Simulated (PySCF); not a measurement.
# Timings for C3H11NOSi3: WP04 and PBE0

C3H11NOSi3 (SMILES CC#C[SiH](O)N([SiH3])[SiH3]) has 19 atoms, and is taken here as neutral and with spin multiplicity 1. An NMR calculation at the PBE0/pcSseg-1 level (212 basis functions) took 79 s in PySCF, on 1 thread of an Arm Neoverse N1.

Neighbour distances include: Si–O 1.66 Å, Si–N 1.75 to 1.76 Å, Si–C 1.83 Å, C–C 1.22 to 1.45 Å. NMR calculations, computed with PySCF 2.14.0 (with in-house routines). Settings: pcSseg-1 (212 functions); density fitting. Each one ran with 1 thread of an Arm Neoverse N1.

| Method | Mean C shielding (ppm) | Mean H shielding (ppm) | HOMO–LUMO gap (eV) | Wall time | Notes |
| --- | --- | --- | --- | --- | --- |
| PBE0 | 116.3 | 27.61 | 7.35 | 79 s | also field gradients |
| WP04 | 108.4 | 28.38 | 6.64 | 73 s |  |

No cost ratio is given, since the runs differ in settings.

Times are wall-clock times, each measured once on a shared host, where other jobs can slow it. The results hold for the settings shown, and need not be converged.
